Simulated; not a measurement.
CH6AlClO: results and run times by method

CH6AlClO has 10 atoms, and is taken here as neutral and with spin multiplicity 1. A run at the CCSD(T)/def2-TZVPP level (230 basis functions) took 96 s, on 4 threads of an Intel Xeon at 2.5 GHz. Every run below took under five minutes.

Neighbour distances include: Al–Cl 2.16 Å, Al–O 2.01 Å, Al–C 1.95 Å, Al–H 1.59 Å. The geometry need not be a minimum. Single points, run with an electronic-structure code. Each one ran with 4 threads of an Intel Xeon at 2.5 GHz.

Method     Basis                       Energy (hartree)  Correlation energy (hartree)  HOMO–LUMO gap (eV)  Wall time  Notes
BLYP-D4    def2-TZVPP (230 functions)  −819.71341        –                             –                   4.2 s
PBE-D4     def2-TZVPP (230 functions)  −819.27941        –                             –                   3.7 s
B97M-V     def2-TZVPP (230 functions)  −819.55136        –                             –                   13 s
r²SCAN-D4  def2-TZVPP (230 functions)  −819.62875        –                             –                   7.0 s
HF         STO-3G (34 functions)       −808.46343        –                             –                   0.36 s
B3LYP-D4   def2-TZVPP (230 functions)  −819.80281        –                             –                   6.0 s
PBE0-D4    def2-TZVPP (230 functions)  −819.35244        –                             7.11                6.0 s
ωB97M-V    def2-TZVPP (230 functions)  −819.65241        –                             –                   13 s
PBE-QIDH   def2-TZVPP (230 functions)  −819.16580        –                             –                   11 s       12 frozen orbitals
MP2        def2-QZVPP (434 functions)  −818.61959        −0.77319                      –                   38 s       12 frozen orbitals
RPA@PBE    def2-TZVPP (230 functions)  −818.96356        −1.18725                      –                   9.5 s      12 frozen orbitals
CCSD(T)    def2-TZVPP (230 functions)  −818.60724        −0.78658                      –                   96 s       12 frozen orbitals

At the same numerical settings on the same kind of machine, PBE-QIDH/def2-TZVPP took about 2.8 times as long as PBE-D4/def2-TZVPP, RPA@PBE/def2-TZVPP about 2.6 times and CCSD(T)/def2-TZVPP about 26 times. No ratio to PBE-D4/def2-TZVPP is drawn for MP2/def2-QZVPP, since the runs differ in settings.

The CCSD(T)/def2-TZVPP run was launched with:
    dft run in.yaml --threads 4 --pin off --events-out ev --progress --plain --max-ram 9574MiB

Times are wall-clock times, each measured once on a shared host, where other jobs can slow it. The program was a development build of December 2026, and later builds may differ in speed. Unless noted, its times include a search for a lower state from other starts. Results belong to these settings; their convergence is not shown here.
